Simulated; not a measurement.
# The cost of calculations on C5H6GaN

C5H6GaN has 13 atoms, and is taken here as neutral and with spin multiplicity 1. A run at the CCSD(T)/def2-SVP level (146 basis functions) needed 31 s, on 4 threads of an Arm Neoverse V1.

Neighbour distances include: Ga–C 1.92 to 2.02 Å, C–N 1.16 Å, C–C 1.22 to 1.54 Å, Ga–H 1.56 Å. Single points, run with an electronic-structure code. Hardware for each run: 4 threads of an Arm Neoverse V1.
- MP2 (def2-TZVPP, 318 functions; 15 frozen orbitals): 8.7 s; energy −2171.75890 hartree, correlation energy −1.20453 hartree
- CCSD(T) (def2-SVP, 146 functions; 15 frozen orbitals): 31 s; energy −2171.11990 hartree, correlation energy −1.09450 hartree

No cost ratio is given, since the runs differ in settings.

The CCSD(T)/def2-SVP run was launched with `dft run input.yaml --threads 4 --pin off --max-ram 7830MiB --events-out events.jsonl --progress --plain --runs-dir runs`.

Each time is the wall time of a single run on a shared host, where other jobs can slow it. The program was a development build of December 2026, and later builds may differ in speed. Unless noted, its times include a search for a lower state from other starts. Results belong to these settings; their convergence is not shown here.
